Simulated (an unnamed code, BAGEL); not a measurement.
What HF and PBE-QIDH cost for Si2H4OCl

Si2H4OCl (SMILES O[Si]([SiH3])Cl) has 8 atoms, and is taken here as neutral and with spin multiplicity 4, which need not be its ground state. A run at the PBE-QIDH/cc-pVTZ-DK level (188 basis functions) needed 13 s in the unnamed code, on 4 threads of an Arm Neoverse V2.

Neighbour distances include: Si–Cl 2.08 Å, Si–Si 2.35 Å, Si–O 1.65 Å, Si–H 1.49 Å. Single point, computed with BAGEL 1.2.2. Settings: def2-SVP (88 functions); restricted open-shell; density fitting with qzvpp-jkfit. HF took 9.6 s on 1 thread of an Arm Neoverse V2. Result: energy −1113.96834 hartree, dipole 0.53 D.

Another geometry was used too. Neighbour distances: Si–Cl 2.15 Å, Si–Si 2.20 Å, Si–O 1.85 Å, Si–H 1.22 to 1.76 Å. No bond of normal length joins Si2H3OCl and H, which come within 1.32 Å. The geometry need not be a minimum. Single point with forces, run with the unnamed code. Settings: cc-pVTZ-DK (188 functions); unrestricted; density fitting. PBE-QIDH (16 frozen orbitals) took 13 s on 4 threads of an Arm Neoverse V2. Result: energy −1118.54250 hartree.

The PBE-QIDH/cc-pVTZ-DK run was launched with:
    dft run in.yaml --threads 4 --pin off --events-out ev --progress --plain --max-ram 10444MiB

Times are wall-clock times, each measured once on a shared host, where other jobs can slow it. The times of the unnamed code are those of a development build of December 2026. Unless noted, its times include a search for a lower state from other starts. Results belong to these settings; their convergence is not shown here.
